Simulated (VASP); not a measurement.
# BAs (Pmmm) in VASP: a series of runs

Runs on BAs. Level: PBE. Tasks: electric field gradients, elastic constants.

Program: VASP 6.6.1. These are calculated values, not measurements. Logs are shortened: lines on timing, memory, paths and dates and some standing lists are left out, and cuts for length are marked.

## Step 1: The cell of the first run

It takes space group Pmmm (No. 47, orthorhombic). The conventional cell has a = 2.128 Å, b = 3.174 Å, c = 4.951 Å, α = 90.00°, β = 90.00°, γ = 90.00°. Within 2.8 Å of B (site symmetry mmm) lie 2 B at 2.13 Å and 4 As at 2.69 Å. Within 2.8 Å of As (site symmetry mmm) lie 2 As at 2.13 Å and 4 B at 2.69 Å.

## Step 2: Electric field gradients, PBE

The input, INCAR:

```
SYSTEM = BAs
  PREC = Accurate
  ENCUT = 520
  EDIFF = 1E-8
  ISMEAR = -1
  SIGMA = 0.05
  LREAL = .FALSE.
  LASPH = .TRUE.
  NELM = 80
  ALGO = Normal
  ISIF = 2
  LWAVE = .FALSE.
  LCHARG = .FALSE.
  GGA = PE
  LEFG = .TRUE.
  NBANDS = 11
```

The input, KPOINTS:

```
regular mesh
0
G
  12 8 6
  0 0 0
```

The input, POSCAR:

```
BAs
1.0
    2.1275493300      0.0000000000      0.0000000000
    0.0000000000      3.1740629400      0.0000000000
    0.0000000000      0.0000000000      4.9509801800
B As
1 1
Direct
    0.0000000000      0.5000000000      0.0000000000
    0.5000000000      0.5000000000      0.5000000000
```

Potentials or basis: VASP PAW PBE potentials, release 64 (B, As).

Run with:

```
$ cat potpaw_PBE.64/B/POTCAR potpaw_PBE.64/As/POTCAR > POTCAR
$ mpirun -np 1 vasp_std > vasp.out
```

OUTCAR:

```text
SYSTEM = BAs
   PREC = Accurate
   ENCUT = 520
   EDIFF = 1E-8
   ISMEAR = -1
   LREAL = .FALSE.
   LASPH = .TRUE.
   NELM = 80
   ISIF = 2
   GGA = PE

 ion  position               nearest neighbor table
   1  0.000  0.500  0.000-
   2  0.500  0.500  0.500-

  LATTYP: Found a simple orthorhombic cell.
 ALAT       =     2.1275493300
 B/A-ratio  =     1.4918868838
 C/A-ratio  =     2.3270812621

  Lattice vectors:

 A1 = (   2.1275493300,   0.0000000000,   0.0000000000)
 A2 = (   0.0000000000,   3.1740629400,   0.0000000000)
 A3 = (   0.0000000000,   0.0000000000,   4.9509801800)

Analysis of symmetry for initial positions (statically):
=====================================================================
 Subroutine PRICEL returns:
 Original cell was already a primitive cell.

 Routine SETGRP: Setting up the symmetry group for a
 simple orthorhombic supercell.

 Subroutine GETGRP returns: Found  8 space group operations
 (whereof  8 operations were pure point group operations)
 out of a pool of  8 trial point group operations.

The static configuration has the point symmetry D_2h.

Analysis of symmetry for dynamics (positions and initial velocities):
=====================================================================
 Subroutine PRICEL returns:
 Original cell was already a primitive cell.

 Routine SETGRP: Setting up the symmetry group for a
 simple orthorhombic supercell.

 Subroutine GETGRP returns: Found  8 space group operations
 (whereof  8 operations were pure point group operations)
 out of a pool of  8 trial point group operations.

The dynamic configuration has the point symmetry D_2h.

 Subroutine INISYM returns: Found  8 space group operations
 (whereof  8 operations are pure point group operations),
 and found     1 'primitive' translations

----------------------------------------------------------------------------------------

                                     Primitive cell

  volume of cell :      33.4338

  direct lattice vectors                    reciprocal lattice vectors
     2.127549330  0.000000000  0.000000000     0.470024354  0.000000000  0.000000000
[... 128 lines left out ...]
  ext. energy  EPLUGINS =         0.00000000
  ---------------------------------------------------
  free energy    TOTEN  =        -7.05249969 eV

  energy without entropy =       -7.04128141  energy(sigma->0) =       -7.04689055

 E-fermi :   4.3042     XC(G=0):  -9.9411

 val. band max:        4.2755533542   @ k =   0.4167   0.1250   0.3333
 cond. band min:       4.3140587499   @ k =   0.0000   0.2500   0.1667
 fundamental gap:      0.0385053957
 Fermi energy:         4.3042068627

 k-point     1 :       0.0000    0.0000    0.0000
  band No.  band energies     occupation
      1     -11.2623      2.00000
      2      -3.4500      2.00000
      3      -2.2631      2.00000
      4       3.4418      2.00000
      5       6.9471      0.00000
      6       9.4953      0.00000
      7       9.7795      0.00000
      8      15.5617      0.00000
      9      15.5991      0.00000
     10      15.6288      0.00000
     11      16.3234      0.00000
[... 309 lines left out ...]
 k-point    24 :       0.1667    0.3750    0.0000
  band No.  band energies     occupation
      1      -9.4464      2.00000
      2      -1.7795      2.00000
      3      -0.6475      2.00000
      4      -0.5015      2.00000
      5       4.1184      1.95247
      6       9.4702      0.00000
      7      10.7666      0.00000
      8      11.7394      0.00000
      9      13.8157      0.00000
     10      18.9091      0.00000
     11      19.7078      0.00000

 [... further k-points ...]
[... 5 lines left out ...]
  --------------------------------------------------------------------------------------
  -------------------------------------------------------------------------------------
  Total        6.4141789     -1.2376096     -1.3457182      0.0000000      0.0000000      0.0000000
  in kB      307.3726968    -59.3072643    -64.4879177      0.0000000      0.0000000      0.0000000
  external PRESSURE =      61.1925049 kB  Pullay stress =       0.0000000 kB

 VOLUME and BASIS-vectors are now :
 -----------------------------------------------------------------------------
  energy-cutoff  :      520.00
  volume of cell :       33.43
      direct lattice vectors                 reciprocal lattice vectors
     2.127549330  0.000000000  0.000000000     0.470024354  0.000000000  0.000000000
     0.000000000  3.174062940  0.000000000     0.000000000  0.315053614  0.000000000
     0.000000000  0.000000000  4.950980180     0.000000000  0.000000000  0.201980207

 POSITION                                       TOTAL-FORCE (eV/Angst)
 -----------------------------------------------------------------------------------
      0.00000      1.58703      0.00000         0.000000      0.000000      0.000000
      1.06377      1.58703      2.47549         0.000000      0.000000      0.000000
 -----------------------------------------------------------------------------------
    total drift:                                0.000000      0.000000      0.000000

  FREE ENERGIE OF THE ION-ELECTRON SYSTEM (eV)
  ---------------------------------------------------
  free  energy   TOTEN  =        -7.0524996921 eV

  energy  without entropy=       -7.0412814095  energy(sigma->0) =       -7.04689055

 Electric field gradients (V/A^2)
---------------------------------------------------------------------
 ion       V_xx      V_yy      V_zz      V_xy      V_xz      V_yz
---------------------------------------------------------------------
   1     -11.906     7.242     4.663     0.000    -0.000    -0.000
   2     -64.338   -77.704   142.042     0.000     0.000     0.000
---------------------------------------------------------------------

 Electric field gradients after diagonalization (V/A^2)
 (convention: |V_zz| > |V_xx| > |V_yy|)
----------------------------------------------------------------------
 ion       V_xx      V_yy      V_zz     asymmetry (V_yy - V_xx)/ V_zz
----------------------------------------------------------------------
   1       7.242     4.663   -11.906       0.217
   2     -77.704   -64.338   142.042       0.094
----------------------------------------------------------------------

           NMR quadrupolar parameters

 Cq : quadrupolar parameter    Cq=e*Q*V_zz/h
 eta: asymmetry parameters     (V_yy - V_xx)/ V_zz
 Q  : nuclear electric quadrupole moment in mb (millibarn)
----------------------------------------------------------------------
 ion       Cq(MHz)       eta       Q (mb)
----------------------------------------------------------------------
   1      -0.029       0.217       1.000
   2       0.343       0.094       1.000
----------------------------------------------------------------------
```

Wall time 34 s (1 thread of AMD EPYC 7R13 (Zen 3), shared host); peak memory 0.15 GiB.

Results:

| Property | Result |
| --- | --- |
| Free energy | -7.0525 eV |
| Pressure | 6.1 GPa |
| Band gap on the k mesh | zero (band 4 reaches 6.22 eV, above the bottom of band 5 at 2.17 eV) |

Stress tensor (GPa, compression positive):
```
30.74  0.00  0.00
 0.00 -5.93  0.00
 0.00  0.00 -6.45
```

Electric field gradients, principal values (V/Å²):
```tsv
atom	least	middle	greatest (by size)
1 B	4.663	7.242	-11.906
2 As	-64.338	-77.704	142.042
```

Caveat: without QUAD_EFG the Cq values of the log hold for a quadrupole moment of 1 mb, not for the nuclei; this functional lacks dispersion, which binds the layers, so the pressure and a relaxed spacing across them are unreliable.

## Step 3: Elastic constants, PBE

The input, INCAR:

```
PREC     = Accurate       # precision mode
ENCUT    = 600            # plane-wave cutoff, eV
EDIFF    = 1E-8           # SCF threshold, eV
ISMEAR   = -1             # smearing method
SIGMA    = 0.05           # smearing width, eV
LREAL    = False          # projectors in reciprocal space
LASPH    = True           # aspherical terms in the spheres
NELM     = 80             # most SCF steps
ALGO     = Normal         # electronic algorithm
ISIF     = 3              # what is computed and relaxed
LWAVE    = False          # write WAVECAR
LCHARG   = False          # write CHGCAR
GGA      = PE             # functional
IBRION   = 6              # ionic algorithm
NFREE    = 2            
POTIM    = 0.015          # step
NSW      = 1              # ionic steps
```

The input, KPOINTS:

```
Automatic mesh
0
Gamma
  9 6 5
```

POSCAR is that of step 2.

Potentials or basis: VASP PAW PBE potentials, release 64 (B, As).

Run with:

```
$ cat potpaw_PBE.64/B/POTCAR potpaw_PBE.64/As/POTCAR > POTCAR
$ mpirun -np 1 vasp_std > vasp.out
```

It took 3.8 min on 1 thread of Intel Xeon Platinum 8488C (Sapphire Rapids), shared host; peak memory 0.19 GiB.

Results (log left out):

```
Voigt bulk modulus                                      : 82 GPa
Highest phonon frequency at Γ, LO-TO splitting left out : 114 cm⁻¹
Most unstable mode                                      : 253i cm⁻¹
```

Phonon frequencies in cm⁻¹ (negative: imaginary):
```tsv
q point	frequencies
(0.000, 0.000, 0.000)	-253 -226 0 0 0 114
```

Elastic tensor in Voigt notation (GPa, in the Cartesian axes of the cell as first typed):
```
331 107 134   0   0   0
107 -80 -13   0   0   0
134 -13  35   0   0   0
  0   0   0  13   0   0
  0   0   0   0 -39   0
  0   0   0   0   0  17
```

Clamped-ion elastic tensor (GPa):
```
331 107 134   0   0   0
107 -80 -13   0   0   0
134 -13  35   0   0   0
  0   0   0  13   0   0
  0   0   0   0 -39   0
  0   0   0   0   0  17
```

Note on the elastic constants: the pressures along x, y and z are 30.0, −6.8 and −5.4 GPa, from OUTCAR's first "in kB" line. That line isn't among those quoted here. By the convention of its IBRION = 6 tables, VASP leaves the pressure out of the nine constants of the upper-left block (C11, C12, …, C33). The slopes of stress against strain, which give the moduli and decide stability, include it. So each of those nine had the mean of the pressures along its two axes added, and the others, such as C44, are unchanged. For a stress that isn't hydrostatic this is approximate, and the constants may still be off by about 37 GPa. That makes C11 331 GPa in place of 301, and the Voigt bulk modulus 82 GPa in place of 77.

Caveat: the cell is under stress, which shifts elastic constants; some modes are imaginary; the elastic tensor has a negative eigenvalue, so either the cell is unstable as it stands or the mesh is too thin; this functional lacks dispersion, which binds the layers, so the pressure and a relaxed spacing across them are unreliable.
